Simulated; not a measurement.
# Timings for AlGeH5O2: r²SCAN, CCSD(T) and more

AlGeH5O2 (SMILES [OH][AlH][O][GeH3]) has 9 atoms, and is taken here as neutral and with spin multiplicity 1. A run at the CCSD(T)/def2-SVP level (103 basis functions) took 8.4 s, on 2 threads of an Intel Xeon at 2.7 GHz.

Neighbour distances include: Ge–O 1.79 Å, Al–O 1.70 to 1.71 Å, Ge–H 1.53 to 1.54 Å, Al–H 1.57 Å. Single points, computed with an electronic-structure code. Each run used 2 threads of an Intel Xeon at 2.7 GHz.

| Method | Basis | Energy (hartree) | Correlation energy (hartree) | HOMO–LUMO gap (eV) | Dipole (D) | Wall time | Notes |
| --- | --- | --- | --- | --- | --- | --- | --- |
| PBE0 | def2-TZVPD (222 functions) | −2472.54242 | – | 7.95 | 2.03 | 8.7 s | also forces |
| MP2 | def2-TZVPP (222 functions) | −2470.95416 | −0.82014 | – | – | 5.4 s | 16 frozen orbitals |
| CCSD(T) | def2-SVP (103 functions) | −2470.29684 | −0.71034 | – | – | 8.4 s | 16 frozen orbitals |

No ratio to PBE0/def2-TZVPD is drawn for MP2/def2-TZVPP or CCSD(T)/def2-SVP, since the runs differ in settings.

Another geometry was used too. Neighbour distances include: Ge–O 1.74 Å, Al–O 1.64 to 1.67 Å, Ge–H 1.50 Å, Al–H 1.50 Å. Single point, run with an electronic-structure code. Settings: def2-SVP (103 functions); no search from other starts. r²SCAN-D4 took 2.0 s on 2 threads of an Intel Xeon at 2.7 GHz. Result: energy −2472.42965 hartree.

The CCSD(T)/def2-SVP run was launched with `dft run input.yaml --threads 2 --pin off --max-ram 4350MiB --events-out events.jsonl --progress --plain --runs-dir runs`.

Times are wall-clock times, each measured once on a host shared with other jobs, which makes it rough. The times of the program are those of a development build of December 2026. Unless noted, its times include a search for a lower state from other starts. Results belong to these settings; their convergence is not shown here.
